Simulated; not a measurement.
# The cost of calculations on COSb

COSb (SMILES O=[C]=[Sb]) has 3 atoms, and is taken here as neutral and with spin multiplicity 2. A run at the CCSD(T)/def2-TZVPP level (112 basis functions) took 76 s, on 1 thread of an Intel Xeon at 2.5 GHz (Skylake/Cascade Lake). Every run below took under five minutes.

Neighbour distances: C–Sb 2.04 Å, C–O 1.15 Å. Single points, computed with an electronic-structure code. Settings: unrestricted; core potential. Hardware for each run: 1 thread of an Intel Xeon at 2.5 GHz (Skylake/Cascade Lake).
- PBE0 (def2-TZVPD, 133 functions; also forces): 9.6 s; energy −353.47119 hartree, dipole 1.05 D
- CCSD(T) (def2-TZVPP, 112 functions; 6 frozen orbitals): 76 s; energy −352.72191 hartree, correlation energy −0.70977 hartree

No ratio is drawn from the two times, since the runs differ in settings.

Another geometry was used too. Neighbour distances: C–Sb 1.96 Å, C–O 1.17 Å. Single point, run with an electronic-structure code. Settings: def2-SVP (54 functions); unrestricted; no search from other starts; core potential. r²SCAN-D4 took 3.6 s on 1 thread of an Intel Xeon at 2.5 GHz (Skylake/Cascade Lake). Result: energy −353.48368 hartree.

The CCSD(T)/def2-TZVPP run was launched with `dft run input.yaml --threads 1 --pin off --max-ram 2610MiB --events-out events.jsonl --progress --plain --runs-dir runs`.

Times are wall-clock times, each measured once on a host shared with other jobs, which makes it rough. The program was a development build of December 2026, and later builds may differ in speed. Unless noted, its times include a search for a lower state from other starts. Results belong to these settings; their convergence is not shown here.
